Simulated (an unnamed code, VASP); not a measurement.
# How long does r²SCAN take for Au4C?

The system is a slab of composition Au4C. A run at the r²SCAN level (5 atoms, 10×10×1 k mesh) took 18 min in VASP, with 1 MPI rank on an Intel Xeon Platinum 8259CL (Cascade Lake).

Cell: 5 atoms, edges of 2.916, 2.916 and 25.186 Å, angles of 90°. Single point with forces, stress and fields on a grid, computed with VASP 6.6.1. Settings: plane waves to 520 eV with PAW (Au, C); a 10×10×1 k mesh; no spin polarisation. r²SCAN took 18 min with 1 MPI rank on an Intel Xeon Platinum 8259CL (Cascade Lake). Result: no gap, largest force 0.077 eV/Å.

The time of r²SCAN includes a first step with PBE, which took 4.9 min.

Another structure of this composition: 5 atoms, edges of 2.940, 4.158 and 21.347 Å, angles of 90°. Single point with forces and populations, run with the unnamed code. Settings: plane waves to 420 eV with PAW; a 9×7×1 k mesh; spin-polarised; PBE. Result: no gap, largest force 9.846 eV/Å.

The forces show that the atoms are well away from equilibrium.

Each step of the r²SCAN run was launched with `mpirun -np 1 vasp_std > vasp.out`.

Each time is the wall time of a single run on a shared host, where other jobs can slow it. Some runs may not have reached the lowest state. Results belong to these settings; their convergence is not shown here.
